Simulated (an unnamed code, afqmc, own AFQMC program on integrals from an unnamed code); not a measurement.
BH3O

BH3O has 5 atoms, and is taken here as neutral and with spin multiplicity 3, which need not be its ground state.

Neighbour distances: O–H 0.99 Å, B–H 1.19 Å. No bond of normal length joins BH2 and HO, which come within 1.53 Å. The geometry need not be a minimum. Single points, computed with the unnamed code.

Method          Basis                       Energy (hartree)  Correlation energy (hartree)  Dipole (D)  Wall time  Hardware                                           Notes
LDA             cc-pVDZ (43 functions)      −100.76587        –                             –           1.7 s      1 thread, Arm Neoverse V2                          unrestricted
PBE             cc-pVDZ (43 functions)      −101.52112        –                             –           4.0 s      1 thread, Arm Neoverse V2                          unrestricted
r²SCAN          cc-pVDZ (43 functions)      −101.60202        –                             1.79        3.7 s      1 thread, Arm Neoverse V2                          unrestricted; also forces
HF              cc-pVDZ (43 functions)      −101.12497        –                             –           0.48 s     1 thread, Arm Neoverse V2                          unrestricted
B3LYP           cc-pVDZ (43 functions)      −101.66466        –                             –           1.6 s      1 thread, Arm Neoverse V2                          unrestricted
r²SCAN0         cc-pVDZ (43 functions)      −101.59448        –                             –           3.5 s      1 thread, Arm Neoverse V2                          unrestricted
ωB97M-V         cc-pVDZ (43 functions)      −101.60000        –                             1.84        7.5 s      1 thread, Arm Neoverse V2                          unrestricted; also forces
B2PLYP          cc-pVDZ (43 functions)      −101.55563        –                             –           2.0 s      1 thread, Arm Neoverse V2                          2 frozen orbitals; unrestricted
MP2             6-31G* (36 functions)       −101.31744        −0.20678                      –           0.63 s     1 thread, Arm Neoverse V2                          no frozen orbitals; unrestricted; also forces
RPA@PBE         cc-pVDZ (43 functions)      −101.53132        −0.42752                      –           6.5 s      1 thread, Arm Neoverse V2                          2 frozen orbitals; unrestricted
SC-NEVPT2(4,4)  cc-pVDZ (43 functions)      −101.35014        –                             –           1.2 s      1 thread, Arm Neoverse V2                          frozen core; restricted open-shell
CCSD(T)         cc-pVDZ (43 functions)      −101.38830        −0.26334                      –           22 s       1 thread, Arm Neoverse V2                          2 frozen orbitals; unrestricted; also forces
CCSD(T)         def2-QZVPP (204 functions)  −101.52103        −0.35395                      –           20 s       1 × NVIDIA H100 + 1 thread, AMD EPYC 7R13 (Zen 3)  2 frozen orbitals; unrestricted
CCSDT(Q)        cc-pVDZ (43 functions)      −101.38939        −0.26443                      –           40 s       1 thread, Arm Neoverse V2                          2 frozen orbitals; unrestricted

No ratio to PBE/cc-pVDZ is drawn for the higher levels, because of different hardware or settings or searches for a lower state. Some correlated runs don't start from the lowest Hartree–Fock determinant. CCSDT(Q)/cc-pVDZ lies 1.09 millihartree below CCSD(T)/cc-pVDZ.

The geometry is the same as above. Single point, run with afqmc (an in-house AFQMC program). Settings: cc-pVTZ (102 functions); unrestricted; 12 correlated electrons; integrals made beforehand; AFQMC/HF (phaseless, with the HF trial state; statistical error 1.00 millihartree) on one NVIDIA H100 GPU and 2 threads of an AMD EPYC 7R13 (Zen 3). Result: energy −101.48945 hartree.

The AFQMC/HF/cc-pVTZ run was launched with:
    afqmc ham --method phaseless --trial hf --walkers 1000 --populations 20 --least-time 40 --time-step 0.005 --steps-per-block 20 --equilibration-blocks 112 --max-blocks 4000 --target-error 0.0010500000000000002 --factor-cut 1e-05 --start spin_pure --seed 3589 --taylor-order 6

Each time is the wall time of a single run on a host shared with other jobs, which makes it rough. Other jobs may have used the GPU too. The times of the unnamed code are those of a development build of December 2026. Unless noted, its times include a search for a lower state from other starts. Results belong to these settings; their convergence is not shown here.
